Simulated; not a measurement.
# Timings for W3Re: PBE, r²SCAN and more

The system is a crystal of composition W3Re. A relaxation of cell and atoms at the r²SCAN level (4 atoms, 6×6×2 k mesh) took 41 s, on 1 thread of a virtual AMD Turin (Zen 5).

Starting cell: 4 atoms, space group Cmmm, edges of 2.745, 2.745 and 8.980 Å, angles of 90°, 90° and 109.8°, 15.92 Å³ per atom. Relaxations of cell and atoms, run with an electronic-structure code. Settings: no spin polarisation.
- PBE (plane waves to 420 eV with PAW; 18×18×6 mesh): 3.4 min on 1 thread of an Intel Xeon Platinum 8375C (Ice Lake); relaxed volume 15.86 Å³/atom, no gap
- PBEsol (plane waves to 420 eV with PAW; 8×8×2 mesh): 13 s on 2 threads of an Intel Xeon 6975P-C (Granite Rapids); relaxed volume 15.40 Å³/atom, no gap
- r²SCAN (plane waves to 500 eV with PAW; 6×6×2 mesh): 41 s on 1 thread of a virtual AMD Turin (Zen 5); relaxed volume 15.56 Å³/atom, no gap

No ratio to PBE is drawn for r²SCAN, since the runs differ in hardware and settings.

The r²SCAN run was launched with `dft run input.yaml --threads 1 --pin off --max-ram 3072MiB --backend cpu --events-out ev --progress --plain --runs-dir out`.

Times are wall-clock times, each measured once on a host shared with other jobs, which makes it rough. The times of the program are those of a development build of December 2026. Results belong to these settings; their convergence is not shown here.
